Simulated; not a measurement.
How long does HSE06 take for TiGa26As27?

The system is a supercell of composition TiGa26As27 with a charge of −1 per cell. A run at the HSE06 level (54 atoms, 1×1×1 shifted k mesh) finished in 68 s, on one NVIDIA H100 GPU and 4 threads of an AMD EPYC 7R13 (Zen 3), building on an earlier run.

Cell: 54 atoms, edges of 12.017 Å, angles of 60°, 22.72 Å³ per atom. Single points with forces, computed with an electronic-structure code. Settings: no spin polarisation. Each run used one NVIDIA H100 GPU and 4 threads of an AMD EPYC 7R13 (Zen 3).

Method  Basis                         k mesh         Gap (eV)  Largest force (eV/Å)  Wall time  Notes
r²SCAN  PAW (an earlier set), 500 eV  2×2×2 shifted  none      0.160                 59 s
HSE06   PAW (an earlier set), 420 eV  1×1×1 shifted  –         0.491                 68 s       started from an earlier run; also populations and analysis of states

No ratio is drawn from the two times, since the runs differ in settings. At one k point in this cell, the results of HSE06 may be off.

Each time is the wall time of a single run on a host shared with other jobs, which makes it rough. Other jobs may have used the GPU too. The times of the program are those of a development build of December 2026. The results hold for the settings shown, and need not be converged.
